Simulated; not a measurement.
# Timings for C3H7LiZn: HF and r²SCAN

C3H7LiZn has 12 atoms, and is taken here as neutral and with spin multiplicity 1. A run at the r²SCAN-D4/def2-SVP level (117 basis functions) needed 2.6 s, on 2 threads of an Intel Xeon at 2.7 GHz. Every run below took under ten seconds.

Neighbour distances include: Zn–C 1.99 Å, Li–Zn 2.57 Å, C–C 1.33 to 1.47 Å, Li–C 2.30 to 2.32 Å. Single points, run with an electronic-structure code. Each one ran with 2 threads of an Intel Xeon at 2.7 GHz.

| Method | Basis | Energy (hartree) | Wall time | Notes |
| --- | --- | --- | --- | --- |
| r²SCAN-D4 | def2-SVP (117 functions) | −1904.90097 | 2.6 s | no search from other starts |
| HF | STO-3G (45 functions) | −1880.75135 | 1.6 s |  |

No ratio is drawn from the two times, since the runs differ in settings.

The r²SCAN-D4/def2-SVP run was launched with `dft run input.yaml --threads 2 --pin off --max-ram 4350MiB --events-out events.jsonl --progress --plain --runs-dir runs`.

Times are wall-clock times, each measured once on a host shared with other jobs, which makes it rough. The program was a development build of December 2026, and later builds may differ in speed. Unless noted, its times include a search for a lower state from other starts. The results hold for the settings shown, and need not be converged.
